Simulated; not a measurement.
# What PBE and CCSD(T) cost for GeSiH6Cl

GeSiH6Cl has 9 atoms, and is taken here as neutral and with spin multiplicity 2. A run at the CCSD(T)/def2-TZVPP level (216 basis functions) needed 3.0 min, on 8 threads of an Intel Xeon at 2.5 GHz. Every run below took under five minutes.

Neighbour distances: Si–Cl 2.06 Å, Ge–H 1.53 to 1.54 Å, Si–H 1.49 Å. No bond of normal length joins GeH4 and SiH2Cl, which come within 3.38 Å. The geometry need not be a minimum. Single points, run with an electronic-structure code. Settings: unrestricted. Each one ran with 8 threads of an Intel Xeon at 2.5 GHz.

| Method | Basis | Energy (hartree) | Correlation energy (hartree) | Wall time | Notes |
| --- | --- | --- | --- | --- | --- |
| BLYP-D4 | def2-TZVPP (216 functions) | −2830.34383 | – | 2.9 s |  |
| PBE-D4 | def2-TZVPP (216 functions) | −2829.63099 | – | 3.0 s |  |
| B97M-V | def2-TZVPP (216 functions) | −2829.71732 | – | 8.0 s |  |
| r²SCAN-D4 | def2-TZVPP (216 functions) | −2830.22868 | – | 5.5 s |  |
| HF | STO-3G (42 functions) | −2795.41535 | – | 0.45 s |  |
| B3LYP-D4 | def2-TZVPP (216 functions) | −2830.39777 | – | 4.9 s |  |
| PBE0-D4 | def2-TZVPP (216 functions) | −2829.75791 | – | 5.0 s |  |
| ωB97M-V | def2-TZVPP (216 functions) | −2830.10756 | – | 12 s |  |
| B2PLYP | def2-TZVPP (216 functions) | −2829.66621 | – | 6.5 s | 19 frozen orbitals |
| MP2 | def2-QZVPP (409 functions) | −2828.23686 | −0.86875 | 23 s | 19 frozen orbitals |
| RPA@PBE | def2-TZVPP (216 functions) | −2828.26932 | −1.02605 | 6.0 s | 19 frozen orbitals |
| CCSD(T) | def2-TZVPP (216 functions) | −2827.95545 | −0.65197 | 3.0 min | 19 frozen orbitals |

No ratio to PBE-D4/def2-TZVPP is drawn for the higher levels, because of different settings or searches for a lower state.

The CCSD(T)/def2-TZVPP run was launched with `dft run in.yaml --threads 8 --pin off --events-out ev --progress --plain --max-ram 19148MiB`.

Each time is the wall time of a single run on a host shared with other jobs, which makes it rough. The program was a development build of December 2026, and later builds may differ in speed. Unless noted, its times include a search for a lower state from other starts. The results hold for the settings shown, and need not be converged.
